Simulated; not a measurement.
The cost of calculations on C2H8BNSi

C2H8BNSi (SMILES CN1BC1[SiH3]) has 13 atoms, and is taken here as neutral and with spin multiplicity 3, which need not be its ground state. A run at the B97/6-31++G** level (142 basis functions) needed 19 s, on 4 threads of an Arm Neoverse V2. Every run below took under a minute.

Neighbour distances include: Si–C 1.86 Å, C–N 1.42 to 1.48 Å, B–N 1.34 Å, B–C 1.58 Å. Single point with forces, computed with an electronic-structure code. Settings: 6-31++G** (142 functions); restricted open-shell. B97 took 19 s on 4 threads of an Arm Neoverse V2. Result: energy −449.80651 hartree, dipole 4.42 D.

Another geometry was used too. Neighbour distances include: Si–C 2.09 Å, C–N 1.59 to 1.66 Å, B–N 1.50 Å, B–C 1.76 Å. The geometry need not be a minimum. Single point with forces, run with an electronic-structure code. Settings: 6-31G (65 functions); unrestricted; no search from other starts. r²SCAN0 took 1.9 s on 4 threads of an Arm Neoverse V2. Result: energy −449.56017 hartree, dipole 4.24 D.

The B97/6-31++G** run was launched with:
    dft run in.yaml --threads 4 --pin off --events-out ev --progress --plain --max-ram 10444MiB

Times are wall-clock times, each measured once on a shared host, where other jobs can slow it. The times of the program are those of a development build of December 2026. Unless noted, its times include a search for a lower state from other starts. The results hold for the settings shown, and need not be converged.
